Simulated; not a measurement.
Timings for In3GaP4: PBE, HSE06 and more

The system is a crystal of composition In3GaP4. A run at the HSE06 level (8 atoms, 4×4×4 k mesh) took 3.6 min, on 4 threads of an Arm Neoverse V1.

Cell: 8 atoms, space group I-42m, edges of 7.088 Å, angles of 131.8°, 131.8° and 70.6°, 24.27 Å³ per atom. Single points with forces, stress and bands on a path, computed with an electronic-structure code. Settings: no spin polarisation. Hardware for each run: 4 threads of an Arm Neoverse V1.

Method  Basis        k mesh  Gap (eV)  Pressure (GPa)  Largest force (eV/Å)  Wall time  Notes
PBE     PAW, 420 eV  6×6×6   0.80      1.8             0.023                 19 s       also fields on a grid
r²SCAN  PAW, 500 eV  6×6×6   1.25      0.0             0.001                 18 s
HSE06   PAW, 420 eV  4×4×4   1.60      −0.1            0.079                 3.6 min
PBE0    PAW, 420 eV  4×4×4   2.20      −0.3            0.082                 3.6 min

No ratio to PBE is drawn for r²SCAN, HSE06 or PBE0, since the runs differ in settings.

Starting cell: 8 atoms, space group I-42m, edges of 7.151 Å, angles of 131.8°, 131.8° and 70.6°, 24.92 Å³ per atom. Relaxation of cell and atoms, computed with an electronic-structure code. Settings: plane waves to 500 eV with PAW; a 6×6×6 k mesh; no spin polarisation. r²SCAN took 62 s on 4 threads of an Arm Neoverse V1. Result: relaxed volume 24.27 Å³/atom, gap 1.25 eV.

The HSE06 run was launched with:
    dft run input.yaml --threads 4 --pin off --max-ram 6451MiB --backend cpu --events-out ev --progress --plain --runs-dir out

Times are wall-clock times, each measured once on a host shared with other jobs, which makes it rough. The program was a development build of December 2026, and later builds may differ in speed. Gaps are read on the k mesh, which can miss the band edges. Results belong to these settings; their convergence is not shown here.
